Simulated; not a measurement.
# The cost of calculations on C2H7FInNO

C2H7FInNO (SMILES C[N](C)[In]([OH])[F]) has 13 atoms, and is taken here as neutral and with spin multiplicity 1. A run at the CCSD(T)/def2-TZVPP level (303 basis functions) needed 18 s, on one NVIDIA H100 GPU and 2 threads of an AMD EPYC 7R13 (Zen 3). Every run below took under a minute.

Neighbour distances include: In–F 1.96 Å, In–O 1.97 Å, In–N 1.98 Å, C–N 1.44 Å. Single points, computed with an electronic-structure code. Settings: core potential. Hardware for each run: one NVIDIA H100 GPU and 2 threads of an AMD EPYC 7R13 (Zen 3).

| Method | Basis | Energy (hartree) | Correlation energy (hartree) | HOMO–LUMO gap (eV) | Dipole (D) | Wall time | Notes |
| --- | --- | --- | --- | --- | --- | --- | --- |
| PBE-D4 | def2-TZVPP (303 functions) | −500.20981 | – | 2.63 | 2.05 | 4.3 s | also forces |
| r²SCAN-D4 | def2-TZVPP (303 functions) | −500.46504 | – | 3.08 | 2.08 | 4.8 s | also forces |
| B3LYP-D4 | def2-TZVPP (303 functions) | −500.63699 | – | 4.30 | 2.09 | 7.0 s | also forces |
| PBE0-D4 | def2-TZVPP (303 functions) | −500.21732 | – | 4.82 | – | 6.0 s |  |
| ωB97X-V | def2-TZVPP (303 functions) | −500.43051 | – | 9.25 | – | 5.5 s |  |
| B2PLYP | def2-TZVPP (303 functions) | −500.11870 | – | – | – | 12 s | 9 frozen orbitals |
| MP2 | def2-QZVPP (577 functions) | −499.56987 | −1.61929 | – | – | 13 s | 9 frozen orbitals |
| CCSD(T) | def2-TZVPP (303 functions) | −499.34845 | −1.41514 | – | – | 18 s | 9 frozen orbitals |

No ratio to PBE-D4/def2-TZVPP is drawn for the higher levels, because of different settings or a GPU on a shared host.

The CCSD(T)/def2-TZVPP run was launched with `dft run in.yaml --threads 2 --pin off --events-out ev --progress --plain --max-ram 32768MiB --backend cuda --devices 0, --max-vram 18GiB`.

Each time is the wall time of a single run on a host shared with other jobs, which makes it rough. Other jobs may have used the GPU too. The times of the program are those of a development build of December 2026. Unless noted, its times include a search for a lower state from other starts. Results belong to these settings; their convergence is not shown here.
